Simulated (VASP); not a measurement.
# MgVCrP2H2O10 at 3 levels of theory: results, times and hardware

The system is a periodic cell of composition MgVCrP2H2O10. A run at the r²SCAN level (17 atoms, 4×4×3 k mesh) finished in 56 min in VASP, with 1 MPI rank on an Intel Xeon.

Cell: 17 atoms, edges of 5.188, 5.430 and 7.366 Å, angles of 110.7°, 107.5° and 93.2°, 10.71 Å³ per atom. Single points with forces, stress, populations and field gradients, computed with VASP 6.6.1. Settings: plane waves to 520 eV with PAW (Cr_pv, H, Mg, O, P, V_sv); a 4×4×3 k mesh; spin-polarised.

| Method | Gap (eV) | Pressure (GPa) | Largest force (eV/Å) | Net moment (μB) | Wall time | Hardware |
| --- | --- | --- | --- | --- | --- | --- |
| LDA | none | −11.2 | 0.782 | 5.00 | 4.1 min | 4 MPI ranks, AMD EPYC 7R13 (Zen 3) |
| PBE | 0.14 | −1.6 | 0.433 | 5.00 | 22 min | 1 MPI rank, Intel Xeon |
| r²SCAN | 0.82 | −7.1 | 0.456 | 5.00 | 56 min | 1 MPI rank, Intel Xeon |

On like hardware and at like settings, r²SCAN took about 2.5 times as long as PBE. The gap is 0.68 eV wider with r²SCAN than with PBE. The time of r²SCAN includes a first step with PBE, which took 15 min.

Each step of the r²SCAN run was launched with `mpirun -np 1 vasp_std > vasp.out`.

Each time is the wall time of a single run on a shared host, where other jobs can slow it. Gaps are read on the k mesh, which can miss the band edges. Results belong to these settings; their convergence is not shown here.
